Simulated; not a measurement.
# BH3SOClF: results and run times by method

BH3SOClF has 8 atoms, and is taken here as neutral and with spin multiplicity 1. A geometry optimisation at the PBE0/def2-SVP level (93 basis functions) finished in 19 s, on 2 threads of an AMD EPYC 7R43 (Zen 3). Every run below took under a minute.

Neighbour distances at the start include: B–Cl 1.77 Å, B–S 1.87 Å, B–O 1.34 Å, S–H 1.35 Å. No bond of normal length joins BH2SOCl and HF, which come within 2.51 Å. Geometry optimisation, run with an electronic-structure code. Settings: def2-SVP (93 functions). PBE0 took 19 s on 2 threads of an AMD EPYC 7R43 (Zen 3). Result: energy −1059.32205 hartree, dipole 1.71 D.

Neighbour distances at the start include: B–Cl 1.78 Å, B–S 1.87 Å, B–O 1.33 Å, S–H 1.33 Å. No bond of normal length joins BH2SOCl and HF, which come within 2.53 Å. Geometry optimisation, run with an electronic-structure code. Settings: def2-SVP (93 functions). HF took 25 s on 1 thread of an Arm Neoverse V2. Result: energy −1057.46983 hartree, dipole 1.56 D.

The PBE0 run was launched with `dft run input.yaml --threads 2 --pin off --max-ram 3072MiB --backend cpu --events-out ev --progress --plain --runs-dir out`.

Times are wall-clock times, each measured once on a host shared with other jobs, which makes it rough. The program was a development build of December 2026, and later builds may differ in speed. Unless noted, its times include a search for a lower state from other starts. Results belong to these settings; their convergence is not shown here.
